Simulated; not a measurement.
# C4H7AlO2: results and run times by method

C4H7AlO2 has 14 atoms, and is taken here as neutral and with spin multiplicity 1. A run at the CCSD(T)/def2-SVP level (137 basis functions) took 14 s, on 2 threads of an Intel Xeon 6975P-C (Granite Rapids). Every run below took under a minute.

Neighbour distances include: Al–O 1.70 to 1.71 Å, C–O 1.35 Å, C–C 1.34 Å, Al–H 1.56 Å. Single points, computed with an electronic-structure code. Each one ran with 2 threads of an Intel Xeon 6975P-C (Granite Rapids).

| Method | Basis | Energy (hartree) | Correlation energy (hartree) | Wall time | Notes |
| --- | --- | --- | --- | --- | --- |
| MP2 | def2-TZVPP (326 functions) | −548.56157 | −1.18314 | 12 s | 11 frozen orbitals |
| CCSD(T) | def2-SVP (137 functions) | −547.97258 | −1.03882 | 14 s | 11 frozen orbitals |

No ratio is drawn from the two times, since the runs differ in settings.

Another geometry was used too. Neighbour distances include: Al–O 1.65 Å, C–O 1.35 Å, C–C 1.32 Å, Al–H 1.49 Å. Single point, computed with an electronic-structure code. Settings: def2-SVP (137 functions); no search from other starts. r²SCAN-D4 took 1.6 s on 2 threads of an Intel Xeon 6975P-C (Granite Rapids). Result: energy −549.04278 hartree, HOMO–LUMO gap 5.09 eV.

The CCSD(T)/def2-SVP run was launched with `dft run input.yaml --threads 2 --pin off --max-ram 5220MiB --events-out events.jsonl --progress --plain --runs-dir runs`.

Each time is the wall time of a single run on a host shared with other jobs, which makes it rough. The times of the program are those of a development build of December 2026. Unless noted, its times include a search for a lower state from other starts. Results belong to these settings; their convergence is not shown here.
